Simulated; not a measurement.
# Ga2H6S2: results and run times by method

Ga2H6S2 (SMILES [SH2+][GaH2-][S+]=[GaH2-]) has 10 atoms, and is taken here as neutral and with spin multiplicity 1. A run at the r²SCAN-D4/def2-SVP level (130 basis functions) took 3.3 s, on 2 threads of an Arm Neoverse V2.

Neighbour distances: Ga–S 2.20 to 2.54 Å, Ga–H 1.55 to 1.58 Å, S–H 1.34 Å. Single points, computed with an electronic-structure code. Each run used 2 threads of an Arm Neoverse V2.

| Method | Basis | Energy (hartree) | HOMO–LUMO gap (eV) | Wall time | Notes |
| --- | --- | --- | --- | --- | --- |
| r²SCAN-D4 | def2-SVP (130 functions) | −4648.93763 | 4.39 | 3.3 s | no search from other starts |
| HF | STO-3G (60 functions) | −4591.64117 | – | 0.78 s |  |

No ratio is drawn from the two times, since the runs differ in settings.

The r²SCAN-D4/def2-SVP run was launched with `dft run input.yaml --threads 2 --pin off --max-ram 6090MiB --events-out events.jsonl --progress --plain --runs-dir runs`.

Each time is the wall time of a single run on a host shared with other jobs, which makes it rough. The program was a development build of December 2026, and later builds may differ in speed. Unless noted, its times include a search for a lower state from other starts. Results belong to these settings; their convergence is not shown here.
